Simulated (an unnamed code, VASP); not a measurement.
Timings for Pt4Al6: r²SCAN

The system is a slab of composition Pt4Al6. A relaxation of the atoms at the r²SCAN level (10 atoms, 8×8×1 k mesh) took 2.7 min in the unnamed code, on 1 thread of an Intel Xeon Platinum 8581C (Emerald Rapids).

Starting cell: 10 atoms, edges of 4.175, 4.175 and 23.856 Å, angles of 90°. Relaxation of the atoms, run with the unnamed code. Settings: plane waves to 500 eV with PAW; an 8×8×1 k mesh; no spin polarisation. r²SCAN took 2.7 min on 1 thread of an Intel Xeon Platinum 8581C (Emerald Rapids). Result: no gap.

Another structure of this composition: 10 atoms, edges of 4.242, 4.242 and 23.926 Å, angles of 90°, 90° and 120°. Single point with forces and stress, run with VASP 6.6.1. Settings: plane waves to 400 eV with PAW (Al, Pt); a 9×9×1 k mesh; no spin polarisation; PBE+U (U = 3 eV on Pt), with 1 MPI rank on an Intel Xeon Platinum 8488C (Sapphire Rapids). Result: no gap, largest force 0.215 eV/Å.

The r²SCAN run was launched with:
    dft run input.yaml --threads 1 --pin off --max-ram 3072MiB --backend cpu --events-out ev --progress --plain --runs-dir out

Each time is the wall time of a single run on a shared host, where other jobs can slow it. The times of the unnamed code are those of a development build of December 2026. Results belong to these settings; their convergence is not shown here.
